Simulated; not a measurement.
# Cu3SnS4: results and run times by method

The system is a crystal of composition Cu3SnS4. A relaxation at fixed volume at the r²SCAN level (8 atoms, 8×8×8 k mesh) took 3.0 min, on 8 threads of an Intel Xeon Platinum 8375C (Ice Lake). Every run below took under five minutes.

Starting cell: 8 atoms, space group I-42m, edges of 6.632 Å, angles of 132°, 132° and 70.3°, 19.76 Å³ per atom. Relaxation at fixed volume, computed with an electronic-structure code. Further output: populations. Settings: plane waves to 500 eV with PAW; an 8×8×8 k mesh; spin-polarised. r²SCAN took 3.0 min on 8 threads of an Intel Xeon Platinum 8375C (Ice Lake). Result: no gap.

Starting cell: 8 atoms, space group I-42m, edges of 6.614 Å, angles of 131.6°, 131.6° and 70.8°, 19.78 Å³ per atom. Relaxation of cell and atoms, run with an electronic-structure code. Further output: populations. Settings: plane waves to 420 eV with PAW; a 6×6×6 k mesh; spin-polarised. PBE took 55 s on 8 threads of an Intel Xeon Platinum 8375C (Ice Lake). Result: relaxed volume 19.76 Å³/atom, no gap.

The r²SCAN run was launched with `dft run input.yaml --threads 8 --pin off --max-ram 22528MiB --backend cpu --events-out ev --progress --plain --runs-dir out`.

Each time is the wall time of a single run on a host shared with other jobs, which makes it rough. The program was a development build of December 2026, and later builds may differ in speed. With spin, its times can include a search for a lower state. Some runs may not have reached the lowest state. The results hold for the settings shown, and need not be converged.
